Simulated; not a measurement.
# GeNH3Br2 at 2 levels of theory: results, times and hardware

GeNH3Br2 has 7 atoms, and is taken here with a charge of −1 and with spin multiplicity 2. A run at the r²SCAN-D4/cc-pVTZ-DK level (201 basis functions) took 8.0 s, on 4 threads of an Arm Neoverse V1.

Neighbour distances: Ge–Br 2.29 to 2.32 Å, Ge–N 1.81 Å, Ge–H 1.53 Å, N–H 1.01 Å. Single points with forces, computed with an electronic-structure code. Each one ran with 4 threads of an Arm Neoverse V1.

| Method | Basis | Energy (hartree) | Wall time | Notes |
| --- | --- | --- | --- | --- |
| RPBE-D3(BJ) | def2-SVP (125 functions) | −7280.60228 | 8.0 s | unrestricted |
| r²SCAN-D4 | cc-pVTZ-DK (201 functions) | −7367.98792 | 8.0 s | restricted open-shell |

No ratio is drawn from the two times, since the runs differ in settings.

The r²SCAN-D4/cc-pVTZ-DK run was launched with `dft run in.yaml --threads 4 --pin off --events-out ev --progress --plain --max-ram 10444MiB`.

Each time is the wall time of a single run on a host shared with other jobs, which makes it rough. The times of the program are those of a development build of December 2026. Unless noted, its times include a search for a lower state from other starts. Results belong to these settings; their convergence is not shown here.
